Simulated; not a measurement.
How long does CCSD(T) take for C3H9BSi?

C3H9BSi (SMILES CC1([SiH3])BC1) has 14 atoms, and is taken here as neutral and with spin multiplicity 1. A run at the CCSD(T)/def2-TZVPP level (292 basis functions) finished in 4.0 min, on 4 threads of an Arm Neoverse V2. Every run below took under five minutes.

Neighbour distances include: Si–C 1.86 Å, C–C 1.52 to 1.55 Å, B–C 1.52 Å, Si–H 1.49 Å. Single points, computed with an electronic-structure code. Hardware for each run: 4 threads of an Arm Neoverse V2.

Method     Basis                       Energy (hartree)  Correlation energy (hartree)  HOMO–LUMO gap (eV)  Dipole (D)  Wall time  Notes
PBE-D4     def2-TZVPP (292 functions)  −433.71528        –                             3.57                0.80        3.2 s      also forces
r²SCAN-D4  def2-TZVPP (292 functions)  −433.95598        –                             4.15                0.82        8.0 s      also forces
B3LYP-D4   def2-TZVPP (292 functions)  −434.12648        –                             5.38                0.77        6.0 s      also forces
PBE0-D4    def2-TZVPP (292 functions)  −433.77501        –                             5.78                –           6.5 s
ωB97X-V    def2-TZVPP (292 functions)  −433.99344        –                             10.33               –           14 s
B2PLYP     def2-TZVPP (292 functions)  −433.80719        –                             –                   –           9.5 s      9 frozen orbitals
MP2        def2-QZVPP (568 functions)  −433.26079        −0.78460                      –                   –           48 s       9 frozen orbitals
CCSD(T)    def2-TZVPP (292 functions)  −433.28824        −0.82773                      –                   –           4.0 min    9 frozen orbitals

With matching settings and hardware, r²SCAN-D4/def2-TZVPP took about 2.5 times as long as PBE-D4/def2-TZVPP, and B3LYP-D4/def2-TZVPP about 1.9 times. No ratio to PBE-D4/def2-TZVPP is drawn for the other higher levels, since the runs differ in settings.

The CCSD(T)/def2-TZVPP run was launched with:
    dft run in.yaml --threads 4 --pin off --events-out ev --progress --plain --max-ram 10444MiB

Times are wall-clock times, each measured once on a host shared with other jobs, which makes it rough. The times of the program are those of a development build of December 2026. Unless noted, its times include a search for a lower state from other starts. The results hold for the settings shown, and need not be converged.
